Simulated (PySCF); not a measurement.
Timings for CH2Cl4F2: BLYP and PBE0

CH2Cl4F2 (SMILES ClC(Cl)(Cl)Cl.F.F) has 9 atoms, and is taken here as neutral and with spin multiplicity 1. An NMR calculation at the PBE0/pcSseg-1 level (157 basis functions) took 23 s in PySCF, on 1 thread of an Intel Xeon Platinum 8375C (Ice Lake). Every run below took under a minute.

Neighbour distances: C–Cl 1.77 to 1.78 Å, F–H 0.94 Å. No bond of normal length joins CCl4, HF and HF, which come within 1.79 Å. NMR calculations, computed with PySCF 2.14.0 (with in-house routines). Settings: density fitting. Hardware for each run: 1 thread of an Intel Xeon Platinum 8375C (Ice Lake).

Method  Basis                     Mean C shielding (ppm)  Mean H shielding (ppm)  HOMO–LUMO gap (eV)  Wall time  Notes
BLYP    cc-pVDZ (124 functions)   41.4                    27.34                   4.88                12 s       continuum solvent, cyclohexane
PBE0    pcSseg-1 (157 functions)  47.6                    26.00                   7.36                23 s       also field gradients

No cost ratio is given, since the runs differ in settings.

Each time is the wall time of a single run on a shared host, where other jobs can slow it. The results hold for the settings shown, and need not be converged.
